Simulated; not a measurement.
# Si3H4F: results and run times by method

Si3H4F (SMILES F[Si]=[SiH][SiH3]) has 8 atoms, and is taken here as neutral and with spin multiplicity 2. A run at the CCSD(T)/def2-SVP level (88 basis functions) finished in 14 s, on 2 threads of an Intel Xeon Platinum 8259CL (Cascade Lake).

Neighbour distances: Si–Si 2.34 to 2.36 Å, Si–F 1.65 Å, Si–H 1.49 to 1.50 Å. Single points, run with an electronic-structure code. Settings: unrestricted. Each run used 2 threads of an Intel Xeon Platinum 8259CL (Cascade Lake).

| Method | Basis | Energy (hartree) | Correlation energy (hartree) | Dipole (D) | Wall time | Notes |
| --- | --- | --- | --- | --- | --- | --- |
| PBE0 | def2-TZVPD (205 functions) | −970.30706 | – | 1.42 | 16 s | also forces |
| MP2 | def2-TZVPP (213 functions) | −969.18977 | −0.57076 | – | 20 s | 16 frozen orbitals |
| CCSD(T) | def2-SVP (88 functions) | −968.69381 | −0.51399 | – | 14 s | 16 frozen orbitals |

No ratio to PBE0/def2-TZVPD is drawn for MP2/def2-TZVPP or CCSD(T)/def2-SVP, since the runs differ in settings. ⟨S²⟩ of the unrestricted determinant reaches 0.91, against 0.75 for a pure spin state.

Another geometry was used too. Neighbour distances: Si–Si 2.23 to 2.32 Å, Si–F 1.67 Å, Si–H 1.47 to 1.50 Å. Single point, computed with an electronic-structure code. Settings: def2-SVP (88 functions); unrestricted; no search from other starts. r²SCAN-D4 took 3.3 s on 2 threads of an Intel Xeon Platinum 8259CL (Cascade Lake). Result: energy −970.20658 hartree.

The CCSD(T)/def2-SVP run was launched with `dft run input.yaml --threads 2 --pin off --max-ram 4350MiB --events-out events.jsonl --progress --plain --runs-dir runs`.

Each time is the wall time of a single run on a host shared with other jobs, which makes it rough. The times of the program are those of a development build of December 2026. Unless noted, its times include a search for a lower state from other starts. The results hold for the settings shown, and need not be converged.
